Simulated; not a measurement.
# C2H6MoS2: results and run times by method

C2H6MoS2 has 11 atoms, and is taken here as neutral and with spin multiplicity 3, which need not be its ground state. A run at the r²SCAN-D4/def2-SVP level (125 basis functions) took 9.6 s, on 2 threads of an Arm Neoverse V1.

Neighbour distances include: Mo–S 2.15 Å, Mo–C 1.89 to 2.02 Å, C–S 1.77 Å, Mo–H 1.80 Å. No bond of normal length joins C2H5MoS2 and H, which come within 1.89 Å. Single points, run with an electronic-structure code. Settings: unrestricted. Each run used 2 threads of an Arm Neoverse V1.
- r²SCAN-D4 (def2-SVP, 125 functions; no search from other starts; core potential): 9.6 s; energy −943.79986 hartree
- HF (STO-3G, 61 functions): 22 s; energy −4800.25080 hartree

No cost ratio is given, since the runs differ in settings. ⟨S²⟩ of the unrestricted determinant reaches 3.91, against 2.00 for a pure spin state.

The r²SCAN-D4/def2-SVP run was launched with `dft run input.yaml --threads 2 --pin off --max-ram 5220MiB --events-out events.jsonl --progress --plain --runs-dir runs`.

Times are wall-clock times, each measured once on a shared host, where other jobs can slow it. The times of the program are those of a development build of December 2026. Unless noted, its times include a search for a lower state from other starts. Results belong to these settings; their convergence is not shown here.
